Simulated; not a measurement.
# How long does PBE0 take for C9H14OTi?

C9H14OTi has 25 atoms, and is taken here as neutral and with spin multiplicity 3, which need not be its ground state. A run at the PBE0-D4/def2-TZVP level (439 basis functions) took 2.9 min, on 4 threads of an Intel Xeon Platinum 8259CL (Cascade Lake). Every run below took under five minutes.

Neighbour distances include: Ti–O 1.78 Å, Ti–C 2.06 to 2.07 Å, C–O 1.34 Å, C–C 1.40 Å. Single points, computed with an electronic-structure code. Settings: def2-TZVP (439 functions); unrestricted; no search from other starts. Each one ran with 4 threads of an Intel Xeon Platinum 8259CL (Cascade Lake).
- PBE-D4 (started from an earlier run): 26 s; energy −1275.41176 hartree
- r²SCAN-D4 (started from an earlier run): 90 s; energy −1275.88892 hartree
- PBE0-D4: 2.9 min; energy −1275.45039 hartree

No ratio to PBE-D4 is drawn for r²SCAN-D4 or PBE0-D4, because of different settings or a start from an earlier run.

The PBE0-D4 run was launched with `dft run in.yaml --threads 4 --pin off --events-out ev --progress --plain --max-ram 6963MiB`.

Each time is the wall time of a single run on a host shared with other jobs, which makes it rough. The times of the program are those of a development build of December 2026. The results hold for the settings shown, and need not be converged.
